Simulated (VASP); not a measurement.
# The cost of calculations on Bi

The system is a crystal of composition Bi. A relaxation of cell and atoms at the r²SCAN level (1 atom, 6×6×6 k mesh) needed 3.4 min in VASP, with 1 MPI rank on an Intel Xeon 6975P-C (Granite Rapids).

Starting cell: 1 atom, space group I4/mmm, edges of 3.747 Å, angles of 122.4°, 122.4° and 85.8°, 35.72 Å³ per atom. Relaxations of cell and atoms, computed with VASP 6.6.1. Settings: a 6×6×6 k mesh; no spin polarisation.

| Method | Basis | Relaxed volume (Å³/atom) | Gap (eV) | Wall time | Hardware |
| --- | --- | --- | --- | --- | --- |
| PBEsol | PAW (Bi_d), 500 eV | 30.12 | none | 51 s | 1 MPI rank, Intel Xeon Platinum 8481C (Sapphire Rapids) |
| r²SCAN | PAW (Bi_d), 550 eV | 31.16 | none | 3.4 min | 1 MPI rank, Intel Xeon 6975P-C (Granite Rapids) |

No cost ratio is given, since the runs differ in hardware and settings. The time of r²SCAN includes a first relaxation with PBE, which took 72 s.

Each step of the r²SCAN run was launched with `mpirun -np 1 vasp_std > vasp.out`.

Each time is the wall time of a single run on a host shared with other jobs, which makes it rough. Results belong to these settings; their convergence is not shown here.
